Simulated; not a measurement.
# The cost of calculations on KAgF2

The system is a crystal of composition KAgF2. A run at the HSE06 level (4 atoms, 6×6×4 k mesh) needed 3.2 min, on 2 threads of an Arm Neoverse N1.

Cell: 4 atoms, space group P4/mmm, edges of 3.612, 3.612 and 5.065 Å, angles of 90°, 16.52 Å³ per atom. Single points with forces, stress and bands on a path, run with an electronic-structure code. Settings: no spin polarisation. Each run used 2 threads of an Arm Neoverse N1.

| Method | Basis | k mesh | Gap (eV) | Pressure (GPa) | Wall time |
| --- | --- | --- | --- | --- | --- |
| PBE | PAW, 420 eV | 8×8×6 | 1.05 | 3.1 | 9.9 s |
| r²SCAN | PAW, 500 eV | 8×8×6 | 1.54 | 0.0 | 19 s |
| HSE06 | PAW, 420 eV | 6×6×4 | 2.98 | 2.1 | 3.2 min |
| PBE0 | PAW, 420 eV | 6×6×4 | 3.72 | 1.9 | 3.3 min |

No ratio to PBE is drawn for r²SCAN, HSE06 or PBE0, since the runs differ in settings.

Starting cell: 4 atoms, space group P4/mmm, edges of 3.692, 3.692 and 5.170 Å, angles of 90°, 17.62 Å³ per atom. Relaxation of cell and atoms, computed with an electronic-structure code. Settings: plane waves to 500 eV with PAW; a 6×6×4 k mesh; no spin polarisation. r²SCAN took 37 s on 2 threads of an Arm Neoverse N1. Result: relaxed volume 16.52 Å³/atom, gap 1.54 eV.

The HSE06 run was launched with `dft run input.yaml --threads 2 --pin off --max-ram 2211MiB --backend cpu --events-out ev --progress --plain --runs-dir out`.

Each time is the wall time of a single run on a shared host, where other jobs can slow it. The times of the program are those of a development build of December 2026. Gaps are read on the k mesh, which can miss the band edges. Results belong to these settings; their convergence is not shown here.
